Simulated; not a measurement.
# LiAlNH3 at 6 levels of theory: results, times and hardware

LiAlNH3 has 6 atoms, and is taken here as neutral and with spin multiplicity 1. A run at the CCSD(T)/def2-TZVPP level (134 basis functions) finished in 6.0 s, on 2 threads of an Arm Neoverse V2. Every run below took under ten seconds.

Neighbour distances include: Al–N 1.73 Å, Li–Al 2.47 Å, Li–N 1.79 Å, Al–H 1.59 to 1.65 Å. Single points, computed with an electronic-structure code. Settings: def2-TZVPP (134 functions). Hardware for each run: 2 threads of an Arm Neoverse V2.

| Method | Energy (hartree) | Correlation energy (hartree) | HOMO–LUMO gap (eV) | Wall time | Notes |
| --- | --- | --- | --- | --- | --- |
| PBE-D4 | −306.34153 | – | – | 1.1 s |  |
| r²SCAN-D4 | −306.50752 | – | – | 2.4 s |  |
| B3LYP-D4 | −306.61343 | – | – | 1.3 s |  |
| PBE0-D4 | −306.36958 | – | 5.42 | 1.3 s |  |
| ωB97M-V | −306.51998 | – | – | 4.8 s |  |
| CCSD(T) | −306.01014 | −0.38820 | – | 6.0 s | 6 frozen orbitals |

At the same numerical settings on the same kind of machine, r²SCAN-D4 took about 2.3 times as long as PBE-D4, ωB97M-V about 4.6 times and CCSD(T) about 5.7 times.

The CCSD(T) run was launched with `dft run in.yaml --threads 2 --pin off --events-out ev --progress --plain --max-ram 4352MiB`.

Each time is the wall time of a single run on a host shared with other jobs, which makes it rough. The times of the program are those of a development build of December 2026. Unless noted, its times include a search for a lower state from other starts. The results hold for the settings shown, and need not be converged.
